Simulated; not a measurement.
# K3: results and run times by method

K3 has 3 atoms, and is taken here with a charge of −1 and with spin multiplicity 1. A run at the CCSD(T)/def2-TZVPPD level (108 basis functions) needed 5.0 s, on 4 threads of an Arm Neoverse V2, building on an earlier run.

Neighbour distances: K–K 4.32 Å. Single points, run with an electronic-structure code. Hardware for each run: 4 threads of an Arm Neoverse V2.

| Method | Basis | Energy (hartree) | Correlation energy (hartree) | HOMO–LUMO gap (eV) | Wall time | Notes |
| --- | --- | --- | --- | --- | --- | --- |
| PBE | def2-TZVPD (108 functions) | −1799.13933 | – | 0.60 | 1.3 s | no search from other starts; started from an earlier run |
| revPBE | def2-TZVPD (108 functions) | −1799.48759 | – | 0.59 | 1.2 s | no search from other starts; started from an earlier run |
| r²SCAN | def2-TZVPD (108 functions) | −1799.66681 | – | 0.67 | 3.1 s | no search from other starts; started from an earlier run |
| HF | 6-31G (81 functions) | −1797.36839 | – | 2.98 | 0.45 s | no search from other starts |
| CAM-B3LYP | def2-TZVPD (108 functions) | −1799.84844 | – | 2.22 | 1.8 s | no search from other starts; started from an earlier run |
| HSE06 | def2-TZVPD (108 functions) | −1799.25504 | – | 0.70 | 1.6 s | no search from other starts; started from an earlier run |
| PBE0 | def2-TZVPD (108 functions) | −1799.27832 | – | 1.21 | 2.2 s | started from an earlier run |
| PBE-QIDH | def2-TZVPD (108 functions) | −1798.97777 | – | – | 2.4 s | 15 frozen orbitals; no search from other starts; started from an earlier run |
| MP2 | def2-TZVPD (108 functions) | −1797.98782 | −0.51838 | – | 0.80 s | 15 frozen orbitals; no search from other starts; started from an earlier run |
| RPA@PBE | def2-TZVPD (108 functions) | −1798.28210 | −0.82905 | – | 2.0 s | 15 frozen orbitals; no search from other starts; started from an earlier run |
| CCSD(T) | def2-TZVPPD (108 functions) | −1798.04085 | −0.57142 | – | 5.0 s | 15 frozen orbitals; no search from other starts; started from an earlier run |

No ratio to PBE/def2-TZVPD is drawn for the higher levels, because of different settings or a start from an earlier run. The highest filled level lies above zero in at least one run, where the extra charge is then held only by the finite basis.

The CCSD(T)/def2-TZVPPD run was launched with `dft run in.yaml --threads 4 --pin off --events-out ev --progress --plain --max-ram 3916MiB`.

Times are wall-clock times, each measured once on a shared host, where other jobs can slow it. The times of the program are those of a development build of December 2026. Unless noted, its times include a search for a lower state from other starts. Results belong to these settings; their convergence is not shown here.
